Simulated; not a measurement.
# How long does PBE0 take for LiAlGeNH7?

LiAlGeNH7 has 11 atoms, and is taken here as neutral and with spin multiplicity 3, which need not be its ground state. A run at the PBE0/def2-TZVPD level (214 basis functions) needed 36 s, on 2 threads of an Arm Neoverse V1. Every run below took under a minute.

Neighbour distances include: Al–Ge 2.47 Å, Al–N 1.92 Å, Li–Al 2.30 Å, Li–N 1.96 Å. Single point, computed with an electronic-structure code. Settings: def2-TZVPD (214 functions); unrestricted. PBE0 took 36 s on 2 threads of an Arm Neoverse V1. Result: energy −2385.37102 hartree.

Another geometry was used too. Neighbour distances include: Al–Ge 2.47 Å, Al–N 1.92 Å, Li–Al 2.32 Å, Li–N 1.97 Å. Single point, computed with an electronic-structure code. Settings: def2-SVP (108 functions); unrestricted; no search from other starts. r²SCAN-D4 took 5.7 s on 2 threads of an Arm Neoverse V1. Result: energy −2385.35169 hartree.

The PBE0/def2-TZVPD run was launched with `dft run input.yaml --threads 2 --pin off --max-ram 4350MiB --events-out events.jsonl --progress --plain --runs-dir runs`.

Times are wall-clock times, each measured once on a host shared with other jobs, which makes it rough. The times of the program are those of a development build of December 2026. Unless noted, its times include a search for a lower state from other starts. Results belong to these settings; their convergence is not shown here.
